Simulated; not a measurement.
How long does HSE06 take for CrZn31Se32?

The system is a supercell of composition CrZn31Se32 with a charge of +4 per cell. A run at the HSE06 level (64 atoms, 1×1×1 shifted k mesh) finished in 86 s, on one NVIDIA GB200 GPU and 8 threads of an Arm Neoverse V2. Every run below took under five minutes.

Cell: 64 atoms, edges of 11.267 Å, angles of 90°, 22.35 Å³ per atom. Single point with forces, populations and analysis of states, computed with an electronic-structure code. Settings: plane waves to 420 eV with PAW; a 1×1×1 shifted k mesh; no spin polarisation; symmetry off. HSE06 took 86 s on one NVIDIA GB200 GPU and 8 threads of an Arm Neoverse V2. Result: largest force 0.071 eV/Å.

At one k point in this cell, the results of HSE06 may be off.

Starting cell: 64 atoms, edges of 11.267 Å, angles of 90°, 22.35 Å³ per atom. Its atoms' positions may differ from those above. Relaxation of the atoms, run with an electronic-structure code. Further output: populations. Settings: plane waves to 420 eV with PAW; a 1×1×1 shifted k mesh; no spin polarisation; symmetry off. PBEsol took 5.6 s on one NVIDIA GB200 GPU and 8 threads of an Arm Neoverse V2. Result: gap 0.30 eV.

The HSE06 run was launched with:
    dft run in.yaml --threads 8 --pin off --max-ram 118750MiB --runs-dir r --events-out ev --progress --plain --backend cuda --devices 0, --max-vram 170GiB

Times are wall-clock times, each measured once on a host shared with other jobs, which makes it rough. Other jobs may have used the GPU too. The times of the program are those of a development build of December 2026. Gaps lie between the cell's highest filled and lowest empty level on the k mesh. Results belong to these settings; their convergence is not shown here.
